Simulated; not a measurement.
# C9H17NOZr at 2 levels of theory: results, times and hardware

C9H17NOZr has 29 atoms, and is taken here with a charge of −1 and with spin multiplicity 2. A run at the LC-ωPBE/def2-mTZVP level (298 basis functions) needed 6.0 s, on one NVIDIA H100 GPU and 11 threads of an AMD EPYC 7R13 (Zen 3). Every run below took under ten seconds.

Neighbour distances include: Zr–O 1.93 Å, Zr–N 2.04 Å, Zr–C 2.26 to 2.87 Å, C–O 1.38 Å. Single points, computed with an electronic-structure code. Settings: core potential. Each run used one NVIDIA H100 GPU and 11 threads of an AMD EPYC 7R13 (Zen 3).

| Method | Basis | Energy (hartree) | Wall time | Notes |
| --- | --- | --- | --- | --- |
| SVWN5 | def2-SVPD (393 functions) | −525.61469 | 6.0 s | restricted open-shell; density fitting |
| LC-ωPBE | def2-mTZVP (298 functions) | −530.10638 | 6.0 s | unrestricted; also forces |

No ratio is drawn from the two times, since the runs differ in settings.

The LC-ωPBE/def2-mTZVP run was launched with `dft run in.yaml --threads 11 --pin off --events-out ev --progress --plain --max-ram 110592MiB --backend cuda --devices 0, --max-vram 75GiB`.

Times are wall-clock times, each measured once on a host shared with other jobs, which makes it rough. The times of the program are those of a development build of December 2026. Unless noted, its times include a search for a lower state from other starts. The results hold for the settings shown, and need not be converged.
